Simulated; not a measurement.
# What HF and r²SCAN cost for CH2NNa

CH2NNa has 5 atoms, and is taken here as neutral and with spin multiplicity 1. A run at the r²SCAN-D4/def2-SVP level (53 basis functions) finished in 1.4 s, on 1 thread of an Arm Neoverse V1. Every run below took under ten seconds.

Neighbour distances include: Na–N 2.85 Å, Na–C 2.99 Å, C–N 1.14 Å, Na–H 1.57 Å. Single points, run with an electronic-structure code. Each one ran with 1 thread of an Arm Neoverse V1.

| Method | Basis | Energy (hartree) | Wall time | Notes |
| --- | --- | --- | --- | --- |
| r²SCAN-D4 | def2-SVP (53 functions) | −256.04314 | 1.4 s | no search from other starts |
| HF | STO-3G (21 functions) | −251.99790 | 0.64 s |  |

No cost ratio is given, since the runs differ in settings.

The r²SCAN-D4/def2-SVP run was launched with `dft run input.yaml --threads 1 --pin off --max-ram 2610MiB --events-out events.jsonl --progress --plain --runs-dir runs`.

Times are wall-clock times, each measured once on a shared host, where other jobs can slow it. The times of the program are those of a development build of December 2026. Unless noted, its times include a search for a lower state from other starts. The results hold for the settings shown, and need not be converged.
